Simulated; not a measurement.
# Timings for SnSiNH4Br: HF and r²SCAN

SnSiNH4Br (SMILES Br[SiH]1[NH2+][SnH-]1) has 8 atoms, and is taken here as neutral and with spin multiplicity 1. A run at the r²SCAN-D4/def2-SVP level (110 basis functions) finished in 2.9 s, on 2 threads of an Arm Neoverse V1. Every run below took under ten seconds.

Neighbour distances include: Sn–Si 2.54 Å, Sn–N 2.41 Å, Si–Br 2.26 Å, Si–N 1.84 Å. Single points, computed with an electronic-structure code. Hardware for each run: 2 threads of an Arm Neoverse V1.
- r²SCAN-D4 (def2-SVP, 110 functions; no search from other starts; core potential): 2.9 s; energy −3134.73091 hartree
- HF (STO-3G, 63 functions): 1.1 s; energy −8849.67014 hartree

No cost ratio is given, since the runs differ in settings.

The r²SCAN-D4/def2-SVP run was launched with `dft run input.yaml --threads 2 --pin off --max-ram 4350MiB --events-out events.jsonl --progress --plain --runs-dir runs`.

Each time is the wall time of a single run on a shared host, where other jobs can slow it. The times of the program are those of a development build of December 2026. Unless noted, its times include a search for a lower state from other starts. Results belong to these settings; their convergence is not shown here.
